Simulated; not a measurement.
# The cost of calculations on BeF

BeF has 2 atoms, and is taken here with a charge of +1 and with spin multiplicity 3, which need not be its ground state. A run at the CCSDT(Q)/cc-pVTZ level (60 basis functions) took 98 s, on 1 thread of an Intel Xeon at 2.5 GHz. Every run below took under five minutes.

No bond of normal length joins F and Be, which come within 2.62 Å. The geometry need not be a minimum. Single points, computed with an electronic-structure code. Each one ran with 1 thread of an Intel Xeon at 2.5 GHz.

| Method | Basis | Energy (hartree) | Correlation energy (hartree) | Wall time | Notes |
| --- | --- | --- | --- | --- | --- |
| LDA | cc-pVTZ (60 functions) | −113.22662 | – | 1.7 s | unrestricted |
| PBE | cc-pVTZ (60 functions) | −113.97257 | – | 3.9 s | unrestricted |
| r²SCAN | cc-pVTZ (60 functions) | −114.05736 | – | 3.9 s | unrestricted; also forces |
| HF | cc-pVTZ (60 functions) | −113.68733 | – | 4.9 s | unrestricted |
| B3LYP | cc-pVTZ (60 functions) | −114.11085 | – | 2.7 s | unrestricted |
| PBE0 | cc-pVTZ (60 functions) | −113.98548 | – | 2.6 s | unrestricted; also forces |
| r²SCAN0 | cc-pVTZ (60 functions) | −114.04993 | – | 3.9 s | unrestricted |
| B2PLYP | cc-pVTZ (60 functions) | −114.03894 | – | 3.6 s | 2 frozen orbitals; unrestricted |
| MP2 | def2-SVP (23 functions) | −113.69130 | −0.14498 | 0.49 s | 1 frozen orbital; restricted open-shell; density fitting; also forces |
| RPA@PBE | cc-pVTZ (60 functions) | −114.04333 | −0.36977 | 6.0 s | 2 frozen orbitals; unrestricted |
| SC-NEVPT2(4,4) | cc-pVTZ (60 functions) | −113.89113 | – | 4.7 s | frozen core; restricted open-shell |
| CCSD(T) | cc-pVTZ (60 functions) | −113.90531 | −0.21797 | 12 s | 2 frozen orbitals; unrestricted |
| CCSDT(Q) | cc-pVTZ (60 functions) | −113.90561 | −0.21828 | 98 s | 2 frozen orbitals; unrestricted |
| full CI | STO-3G (10 functions) | −112.10740 | – | 1.1 s | 2 frozen orbitals; restricted open-shell |

No ratio to PBE/cc-pVTZ is drawn for the higher levels, because of different settings or searches for a lower state. CCSDT(Q)/cc-pVTZ lies 0.30 millihartree below CCSD(T)/cc-pVTZ. A busy host probably lengthened the run of HF/cc-pVTZ.

The CCSDT(Q)/cc-pVTZ run was launched with `dft run in.yaml --threads 1 --pin off --events-out ev --progress --plain --max-ram 2393MiB`.

Times are wall-clock times, each measured once on a shared host, where other jobs can slow it. The times of the program are those of a development build of December 2026. Unless noted, its times include a search for a lower state from other starts. Results belong to these settings; their convergence is not shown here.
